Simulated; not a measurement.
# What PBE and CCSD(T) cost for C2H4Si

C2H4Si has 7 atoms, and is taken here as neutral and with spin multiplicity 1. A run at the CCSD(T)/def2-TZVPP level (160 basis functions) finished in 16 s, on 2 threads of an Arm Neoverse V1. Every run below took under a minute.

Neighbour distances: Si–C 1.69 Å, C–C 1.49 Å, C–H 1.09 to 1.12 Å. Single points, computed with an electronic-structure code. Settings: def2-TZVPP (160 functions). Each one ran with 2 threads of an Arm Neoverse V1.

| Method | Energy (hartree) | Correlation energy (hartree) | HOMO–LUMO gap (eV) | Wall time | Notes |
| --- | --- | --- | --- | --- | --- |
| PBE-D4 | −367.80575 | – | – | 1.6 s |  |
| r²SCAN-D4 | −367.97866 | – | – | 3.0 s |  |
| B3LYP-D4 | −368.09293 | – | – | 1.9 s |  |
| PBE0-D4 | −367.83963 | – | 4.05 | 1.9 s |  |
| ωB97M-V | −367.99818 | – | – | 7.0 s |  |
| CCSD(T) | −367.43614 | −0.49407 | – | 16 s | 7 frozen orbitals |

On like hardware and at like settings, r²SCAN-D4 took about 1.9 times as long as PBE-D4, ωB97M-V about 4.5 times and CCSD(T) about 10 times.

The CCSD(T) run was launched with `dft run in.yaml --threads 2 --pin off --events-out ev --progress --plain --max-ram 4352MiB`.

Times are wall-clock times, each measured once on a host shared with other jobs, which makes it rough. The program was a development build of December 2026, and later builds may differ in speed. Unless noted, its times include a search for a lower state from other starts. Results belong to these settings; their convergence is not shown here.
